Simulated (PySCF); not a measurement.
# C3H10O4SSi: results and run times by method

C3H10O4SSi (SMILES CO[SiH2]OCS(C)(=O)=O) has 19 atoms, and is taken here as neutral and with spin multiplicity 1. An NMR calculation at the B3LYP/pcSseg-1 level (217 basis functions) took 29 s in PySCF, on 1 thread of an Intel Xeon 6975P-C (Granite Rapids).

Neighbour distances include: S–O 1.46 to 1.47 Å, Si–O 1.65 to 1.70 Å, C–S 1.78 to 1.82 Å, C–O 1.37 to 1.40 Å. NMR calculations, computed with PySCF 2.14.0 (with in-house routines). Settings: pcSseg-1 (217 functions); density fitting. Each run used 1 thread of an Intel Xeon 6975P-C (Granite Rapids).

| Method | Mean C shielding (ppm) | Mean H shielding (ppm) | HOMO–LUMO gap (eV) | Wall time | Notes |
| --- | --- | --- | --- | --- | --- |
| B3LYP | 119.4 | 27.72 | 8.26 | 29 s |  |
| PBE0 | 125.7 | 27.60 | 8.78 | 40 s | also field gradients and fields on a grid |

No cost ratio is given, since the runs differ in settings.

Each time is the wall time of a single run on a host shared with other jobs, which makes it rough. The results hold for the settings shown, and need not be converged.
